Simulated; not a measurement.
# C4H7NOSi at 3 levels of theory: results, times and hardware

C4H7NOSi (SMILES NC1=CC=C[SiH]1O) has 14 atoms, and is taken here as neutral and with spin multiplicity 1. A run at the CCSD(T)/def2-SVP level (137 basis functions) finished in 35 s, on 2 threads of an Intel Xeon at 2.7 GHz. Every run below took under a minute.

Neighbour distances include: Si–O 1.67 Å, Si–C 1.85 to 1.91 Å, C–N 1.36 Å, C–C 1.36 to 1.47 Å. Single points, run with an electronic-structure code. Each one ran with 2 threads of an Intel Xeon at 2.7 GHz.

| Method | Basis | Energy (hartree) | Correlation energy (hartree) | Wall time | Notes |
| --- | --- | --- | --- | --- | --- |
| MP2 | def2-TZVPP (326 functions) | −575.13243 | −1.19667 | 15 s | 11 frozen orbitals |
| CCSD(T) | def2-SVP (137 functions) | −574.55021 | −1.05387 | 35 s | 11 frozen orbitals |

No ratio is drawn from the two times, since the runs differ in settings.

Another geometry was used too. Neighbour distances include: Si–O 1.63 Å, Si–C 1.88 to 1.91 Å, C–N 1.37 Å, C–C 1.34 to 1.45 Å. Single point, computed with an electronic-structure code. Settings: def2-SVP (137 functions); no search from other starts. r²SCAN-D4 took 2.8 s on 2 threads of an Intel Xeon at 2.7 GHz. Result: energy −575.62531 hartree, HOMO–LUMO gap 2.64 eV.

The CCSD(T)/def2-SVP run was launched with `dft run input.yaml --threads 2 --pin off --max-ram 5220MiB --events-out events.jsonl --progress --plain --runs-dir runs`.

Each time is the wall time of a single run on a shared host, where other jobs can slow it. The times of the program are those of a development build of December 2026. Unless noted, its times include a search for a lower state from other starts. The results hold for the settings shown, and need not be converged.
